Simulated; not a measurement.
How long does PBE0 take for Zn5O5?

Zn5O5 has 10 atoms, and is taken here with a charge of +1 and with spin multiplicity 2. A run at the PBE0-D4/def2-SVP level (225 basis functions) finished in 24 s, on 4 threads of an Arm Neoverse V2, building on an earlier run. Every run below took under a minute.

Neighbour distances: Zn–Zn 2.52 to 2.53 Å, Zn–O 1.81 to 2.18 Å, O–O 1.40 to 1.48 Å. Single points, run with an electronic-structure code. Settings: def2-SVP (225 functions); unrestricted; no search from other starts; started from an earlier run. Each run used 4 threads of an Arm Neoverse V2.

Method     Energy (hartree)  Wall time  Notes
PBE-D4     −9269.47899       9.0 s      also forces
r²SCAN-D4  −9270.95584       20 s
PBE0-D4    −9269.56015       24 s

No ratio to PBE-D4 is drawn for r²SCAN-D4 or PBE0-D4, since the runs differ in settings.

The PBE0-D4 run was launched with:
    dft run in.yaml --threads 4 --pin off --events-out ev --progress --plain --max-ram 6963MiB

Each time is the wall time of a single run on a host shared with other jobs, which makes it rough. The times of the program are those of a development build of December 2026. Results belong to these settings; their convergence is not shown here.
